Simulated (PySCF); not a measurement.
Timings for GaH3SO: RPA@PBE and G₀W₀@PBE0

The system is GaH3SO in a periodic box. A run at the G₀W₀@PBE0 level (6 atoms, 1×1×1 k mesh) needed 13 s in PySCF, on 2 threads of an Arm Neoverse V2, building on an earlier run. Every run below took under a minute.

Cell: 6 atoms, edges of 13.000, 11.000 and 13.000 Å, angles of 90°. Single points, run with PySCF 2.14.0. Settings: Gaussian basis def2-svp (all-electron); a 1×1×1 k mesh; no spin polarisation; integrals read from an earlier run. Hardware for each run: 2 threads of an Arm Neoverse V2.

Method     Gap (eV)  Correlation energy (eV/atom)  Wall time  Notes
RPA@PBE    –         −3.664                        21 s       15 frozen bands; time includes a second solve with a finite-size correction
G₀W₀@PBE0  10.27     –                             13 s       15 frozen bands

No cost ratio is given, because of a start from an earlier run. The 10.27 eV of G₀W₀@PBE0 is a quasiparticle gap; its starting point has 6.72 eV.

The G₀W₀@PBE0 run was launched with:
    OMP_NUM_THREADS=2 python -u run.py > log

Times are wall-clock times, each measured once on a host shared with other jobs, which makes it rough. Gaps lie between the cell's highest filled and lowest empty level on the k mesh. The results hold for the settings shown, and need not be converged.
